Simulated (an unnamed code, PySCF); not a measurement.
C5H11ClSi: results and run times by method

C5H11ClSi (SMILES ClC[SiH]1CCCC1) has 18 atoms, and is taken here as neutral and with spin multiplicity 1. A run at the CCSD(T)/def2-SVP level (161 basis functions) finished in 49 s in the unnamed code, on 4 threads of an Arm Neoverse V1.

Neighbour distances include: C–Cl 1.81 Å, Si–C 1.91 Å, C–C 1.54 to 1.55 Å, Si–H 1.51 Å. Single points, run with the unnamed code. Each one ran with 4 threads of an Arm Neoverse V1.

Method   Basis                       Energy (hartree)  Correlation energy (hartree)  Wall time  Notes
MP2      def2-TZVPP (393 functions)  −945.45923        −1.17663                      17 s       15 frozen orbitals
CCSD(T)  def2-SVP (161 functions)    −944.86838        −1.05829                      49 s       15 frozen orbitals

No cost ratio is given, since the runs differ in settings.

Another geometry was used too. Neighbour distances include: C–Cl 1.78 Å, Si–C 1.90 to 1.91 Å, C–C 1.53 Å, Si–H 1.47 Å. TDDFT calculation with polarisability, computed with PySCF 2.14.0 (with in-house routines). Settings: def2-SVPD (239 functions); density fitting; PBE0 (6 singlets and 2 triplets). Result: lowest singlet excitation 6.61 eV, HOMO–LUMO gap 7.99 eV.

Neighbour distances include: C–Cl 1.78 Å, Si–C 1.90 to 1.91 Å, C–C 1.53 Å, Si–H 1.47 Å. Single point, computed with the unnamed code. Settings: def2-SVP (161 functions); no search from other starts. r²SCAN-D4 took 2.9 s on 4 threads of an Arm Neoverse V1. Result: energy −946.30469 hartree.

The CCSD(T)/def2-SVP run was launched with:
    dft run input.yaml --threads 4 --pin off --max-ram 7830MiB --events-out events.jsonl --progress --plain --runs-dir runs

Times are wall-clock times, each measured once on a host shared with other jobs, which makes it rough. The unnamed code was a development build of December 2026, and later builds may differ in speed. Unless noted, its times include a search for a lower state from other starts. Results belong to these settings; their convergence is not shown here.
